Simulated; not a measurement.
# What PBE and HSE06 cost for W18HSe35

The system is a supercell of composition W18HSe35 with a charge of +1 per cell. A run at the HSE06 level (54 atoms, 1×1×1 shifted k mesh) needed 33 s, on one NVIDIA H100 GPU and 2 threads of an AMD EPYC 7R13 (Zen 3), building on an earlier run.

Cell: 54 atoms, edges of 9.750, 9.750 and 12.826 Å, angles of 90°, 90° and 120°, 19.55 Å³ per atom. Single points with forces, run with an electronic-structure code. Settings: a 1×1×1 shifted k mesh; no spin polarisation. Each run used one NVIDIA H100 GPU and 2 threads of an AMD EPYC 7R13 (Zen 3).

| Method | Basis | Gap (eV) | Largest force (eV/Å) | Wall time | Notes |
| --- | --- | --- | --- | --- | --- |
| PBE | PAW (an earlier set), 550 eV | 0.87 | 0.008 | 4.0 s |  |
| r²SCAN | PAW (an earlier set), 500 eV | 0.99 | 0.385 | 6.3 s |  |
| HSE06 | PAW (an earlier set), 420 eV | – | 0.575 | 33 s | started from an earlier run; also populations and analysis of states |

No ratio to PBE is drawn for r²SCAN or HSE06, since the runs differ in settings. At one k point in this cell, the results of HSE06 may be off.

Each time is the wall time of a single run on a shared host, where other jobs can slow it. Other jobs may have used the GPU too. The program was a development build of December 2026, and later builds may differ in speed. Gaps lie between the cell's highest filled and lowest empty level on the k mesh. The 1×1×1 mesh is coarse, and a denser one would cost more. The results hold for the settings shown, and need not be converged.
